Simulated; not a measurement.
# Timings for KAlS2: PBE, G₀W₀@PBE and more

The system is a crystal of composition KAlS2. A run at the G₀W₀@PBE level (4 atoms, 4×4×4 k mesh) finished in 16 min, on 2 threads of an Arm Neoverse V1.

Cell: 4 atoms, space group R-3m, edges of 7.510 Å, angles of 27.9°, 20.48 Å³ per atom. Single points, computed with an electronic-structure code. Settings: no spin polarisation.

| Method | Basis | k mesh | Gap (eV) | Pressure (GPa) | Largest force (eV/Å) | Wall time | Hardware | Notes |
| --- | --- | --- | --- | --- | --- | --- | --- | --- |
| PBE | PAW, 420 eV | 8×8×8 | 2.74 | 1.3 | 0.069 | 5.1 s | 2 threads, Intel Xeon Platinum 8259CL (Cascade Lake) | also forces, stress, bands on a path and fields on a grid |
| r²SCAN | PAW, 500 eV | 8×8×8 | 3.27 | 0.0 | 0.000 | 11 s | 2 threads, Intel Xeon Platinum 8259CL (Cascade Lake) | also forces, stress and bands on a path |
| HSE06 | PAW, 420 eV | 6×6×6 | 3.74 | −0.3 | 0.094 | 6.2 min | 2 threads, Intel Xeon Platinum 8259CL (Cascade Lake) | also forces, stress, bands on a path and fields on a grid |
| PBE0 | PAW, 420 eV | 6×6×6 | 4.46 | −0.4 | 0.092 | 5.7 min | 2 threads, Intel Xeon Platinum 8259CL (Cascade Lake) | also forces, stress and bands on a path |
| G₀W₀@HSE06 | PAW, 420 eV | 4×4×4 | 4.70 | – | – | 8.2 min | 2 threads, Arm Neoverse V1 | 308 empty bands; screening to 140 eV; contour deformation |
| G₀W₀@LDA | PAW, 420 eV | 4×4×4 | 4.13 | – | – | 4.4 min | 2 threads, Arm Neoverse V1 | 308 empty bands; screening to 140 eV; contour deformation |
| G₀W₀@PBE | PAW, 420 eV | 4×4×4 | 4.29 | – | – | 16 min | 2 threads, Arm Neoverse V1 | 565 empty bands; screening to 210 eV; contour deformation |

No ratio to PBE is drawn for the higher levels, since the runs differ in hardware or settings. The 4.70 eV of G₀W₀@HSE06 is a quasiparticle gap; its starting point has 3.80 eV.

Starting cell: 4 atoms, space group R-3m, edges of 7.552 Å, angles of 28°, 20.89 Å³ per atom. Relaxations of cell and atoms, run with an electronic-structure code. Settings: an 8×8×8 k mesh; no spin polarisation. Each one ran with 2 threads of an Intel Xeon Platinum 8259CL (Cascade Lake).

| Method | Basis | Relaxed volume (Å³/atom) | Gap (eV) | Wall time | Notes |
| --- | --- | --- | --- | --- | --- |
| PBEsol | PAW, 420 eV | 20.12 | 2.65 | 19 s | also fields on a grid |
| r²SCAN | PAW, 500 eV | 20.48 | 3.27 | 33 s |  |

No cost ratio is given, since the runs differ in settings.

The G₀W₀@PBE run was launched with `dft run input.yaml --threads 2 --pin off --max-ram 3686MiB --backend cpu --events-out ev --progress --plain --runs-dir out`.

Times are wall-clock times, each measured once on a host shared with other jobs, which makes it rough. The times of the program are those of a development build of December 2026. Gaps are read on the k mesh, which can miss the band edges. Results belong to these settings; their convergence is not shown here.
